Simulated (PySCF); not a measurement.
# How long does PBE0 take for Si8Cl8?

Si8Cl8 has 16 atoms, and is taken here as neutral and with spin multiplicity 1. An NMR calculation at the PBE0/pcSseg-1 level (384 basis functions) finished in 3.5 min in PySCF, on 2 threads of an Intel Xeon Platinum 8488C (Sapphire Rapids). Every run below took under five minutes.

Neighbour distances: Si–Cl 2.06 Å, Si–Si 2.38 to 2.40 Å. NMR calculations, run with PySCF 2.14.0 (with in-house routines). Settings: pcSseg-1 (384 functions); density fitting. Each run used 2 threads of an Intel Xeon Platinum 8488C (Sapphire Rapids).
- KT2: 2.2 min; HOMO–LUMO gap 0.94 eV
- PBE0 (also field gradients, a triplet excitation and fields on a grid): 3.5 min; HOMO–LUMO gap 2.54 eV

No ratio is drawn from the two times, since the runs differ in settings.

Times are wall-clock times, each measured once on a host shared with other jobs, which makes it rough. The results hold for the settings shown, and need not be converged.
